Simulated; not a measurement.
# How long does CCSD(T) take for CHOSi2?

CHOSi2 has 5 atoms, and is taken here as neutral and with spin multiplicity 2. A run at the CCSD(T)/def2-TZVPP level (160 basis functions) took 31 s, on 2 threads of an Intel Xeon 6975P-C (Granite Rapids). Every run below took under a minute.

Neighbour distances: Si–O 1.64 Å, Si–C 1.68 to 1.71 Å, O–H 0.96 Å. Single points, run with an electronic-structure code. Settings: def2-TZVPP (160 functions); unrestricted. Hardware for each run: 2 threads of an Intel Xeon 6975P-C (Granite Rapids).

| Method | Energy (hartree) | Correlation energy (hartree) | Wall time | Notes |
| --- | --- | --- | --- | --- |
| PBE-D4 | −692.47484 | – | 1.9 s |  |
| r²SCAN-D4 | −692.77563 | – | 3.2 s |  |
| B3LYP-D4 | −692.93357 | – | 2.2 s |  |
| PBE0-D4 | −692.51679 | – | 2.2 s |  |
| ωB97M-V | −692.81841 | – | 6.0 s |  |
| CCSD(T) | −691.77812 | −0.62750 | 31 s | 12 frozen orbitals |

No ratio to PBE-D4 is drawn for the higher levels, because of different settings or searches for a lower state.

The CCSD(T) run was launched with `dft run in.yaml --threads 2 --pin off --events-out ev --progress --plain --max-ram 4352MiB`.

Each time is the wall time of a single run on a host shared with other jobs, which makes it rough. The program was a development build of December 2026, and later builds may differ in speed. Unless noted, its times include a search for a lower state from other starts. Results belong to these settings; their convergence is not shown here.
